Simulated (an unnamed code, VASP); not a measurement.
# The cost of calculations on B32N33

The system is a supercell of composition B32N33 with a charge of −1 per cell. A run at the HSE06 level (65 atoms, 1×1×1 shifted k mesh) finished in 5.0 s in the unnamed code, on one NVIDIA GB200 GPU and 8 threads of an Arm Neoverse V2.

Cell: 65 atoms, edges of 7.212 Å, angles of 90°, 5.77 Å³ per atom. Single point with forces, populations and analysis of states, run with the unnamed code. Settings: plane waves to 420 eV with PAW; a 1×1×1 shifted k mesh; no spin polarisation; symmetry off. HSE06 took 5.0 s on one NVIDIA GB200 GPU and 8 threads of an Arm Neoverse V2. Result: gap 4.30 eV, largest force 0.282 eV/Å.

The cell is the same as above. Single point with forces and stress, computed with VASP 6.6.1. Settings: plane waves to 520 eV with PAW (B, N); a 1×1×1 shifted k mesh; no spin polarisation; symmetry off; PBEsol. Result: largest force 0.163 eV/Å.

The HSE06 run was launched with `dft run in.yaml --threads 8 --pin off --max-ram 118750MiB --runs-dir r --events-out ev --progress --plain --backend cuda --devices 0, --max-vram 170GiB`.

Times are wall-clock times, each measured once on a host shared with other jobs, which makes it rough. Other jobs may have used the GPU too. The unnamed code was a development build of December 2026, and later builds may differ in speed. Gaps lie between the cell's highest filled and lowest empty level on the k mesh. The 1×1×1 mesh is coarse, and a denser one would cost more. The results hold for the settings shown, and need not be converged.
